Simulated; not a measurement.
# Timings for UAs2: PBE, PBE0 and more

The system is a crystal of composition UAs2. A run at the PBE0-D4 level (6 atoms, 4×6×2 k mesh) needed 8.4 min, on 8 threads of an Arm Neoverse V2, building on an earlier run. Every run below took under ten minutes.

Cell: 6 atoms, space group Pmmn, edges of 3.989, 3.881 and 8.196 Å, angles of 90°, 21.15 Å³ per atom. Single points with forces, stress, populations and fields on a grid, computed with an electronic-structure code. Settings: a 4×6×2 k mesh; spin-polarised. Hardware for each run: 8 threads of an Arm Neoverse V2.
- PBE (plane waves to 420 eV with PAW): 8.3 s; no gap, pressure 0.6 GPa, largest force 0.157 eV/Å, net moment 3.21 μB
- PBE0-D4 (plane waves to 420 eV with PAW; started from an earlier run; also DOS): 8.4 min; no gap, pressure −0.1 GPa, largest force 0.131 eV/Å, net moment 3.75 μB
- r²SCAN0 (plane waves to 500 eV with PAW; started from an earlier run; also DOS): 4.8 min; no gap, pressure 4.8 GPa, largest force 0.131 eV/Å, net moment 3.79 μB

No ratio to PBE is drawn for PBE0-D4 or r²SCAN0, since the runs differ in settings.

The PBE0-D4 run was launched with `dft run input.yaml --threads 8 --pin off --max-ram 12288MiB --backend cpu --events-out ev --progress --plain --runs-dir out`.

Each time is the wall time of a single run on a shared host, where other jobs can slow it. The times of the program are those of a development build of December 2026. With spin, its times can include a search for a lower state. Some runs may not have reached the lowest state. Results belong to these settings; their convergence is not shown here.
